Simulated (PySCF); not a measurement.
# The cost of calculations on C7H6O2

C7H6O2 (SMILES C=C=C=C(C=C)C(=O)O) has 15 atoms, and is taken here as neutral and with spin multiplicity 1. A TDDFT calculation at the PBE0/def2-SVPD level (234 basis functions) needed 46 s in PySCF, on 1 thread of an Arm Neoverse V1.

Neighbour distances: C–O 1.21 to 1.35 Å, C–C 1.25 to 1.48 Å, O–H 0.97 Å, C–H 1.07 to 1.08 Å. TDDFT calculation with polarisability and fields on a grid, run with PySCF 2.14.0 (with in-house routines). Settings: def2-SVPD (234 functions); density fitting. PBE0 (6 singlets and 2 triplets) took 46 s on 1 thread of an Arm Neoverse V1. Result: lowest singlet excitation 3.43 eV, HOMO–LUMO gap 4.07 eV.

Neighbour distances: C–O 1.21 to 1.35 Å, C–C 1.25 to 1.48 Å, O–H 0.97 Å, C–H 1.07 to 1.08 Å. TDDFT calculation with polarisability and fields on a grid, computed with PySCF 2.14.0 (with in-house routines). Settings: pcseg-1 (156 functions); density fitting. KT2 (6 singlets and 2 triplets; Tamm–Dancoff) took 73 s on 1 thread of an Intel Xeon at 2.7 GHz. Result: lowest singlet excitation 3.08 eV, HOMO–LUMO gap 2.53 eV.

Times are wall-clock times, each measured once on a host shared with other jobs, which makes it rough. Results belong to these settings; their convergence is not shown here.
